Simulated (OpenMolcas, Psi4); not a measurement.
The cost of calculations on Si2NH6

Si2NH6 (SMILES N[SiH][SiH3]) has 9 atoms, and is taken here as neutral and with spin multiplicity 4, which need not be its ground state. A run at the CCSD/6-311+G** level (118 basis functions) finished in Psi4.

Neighbour distances: Si–Si 2.34 Å, Si–N 1.73 Å, Si–H 1.49 Å, N–H 1.01 Å. Single points, computed with OpenMolcas 26.06. Settings: 6-311+G** (118 functions); unrestricted. Each one ran with 1 thread of an Intel Xeon 6975P-C (Granite Rapids).

Method  Energy (hartree)  Dipole (D)  Wall time
BLYP    −637.10913        0.70        1.8 min
PBE     −636.76791        0.75        90 s
TPSS    −637.19946        1.07        2.4 min
r²SCAN  −637.04817        0.96        2.3 min
HF      −635.62495        0.95        25 s
B3LYP   −637.17751        0.59        86 s
M06-2X  −637.04080        0.82        2.1 min
PBE0    −636.81705        0.98        85 s

At the same numerical settings on the same kind of machine, r²SCAN took about 1.5 times as long as PBE, and PBE0 about as long.

The geometry is the same as above. Single point, run with Psi4 1.11. Settings: 6-311+G** (118 functions); unrestricted; CCSD (11 frozen orbitals). Result: energy −636.00506 hartree, correlation energy −0.41917 hartree.

The T1 diagnostic reaches 0.065, so coupled cluster is less dependable here than usual.

The CCSD run was launched with:
    psi4 job.dat job.out -n 1

Times are wall-clock times, each measured once on a shared host, where other jobs can slow it. Results belong to these settings; their convergence is not shown here.
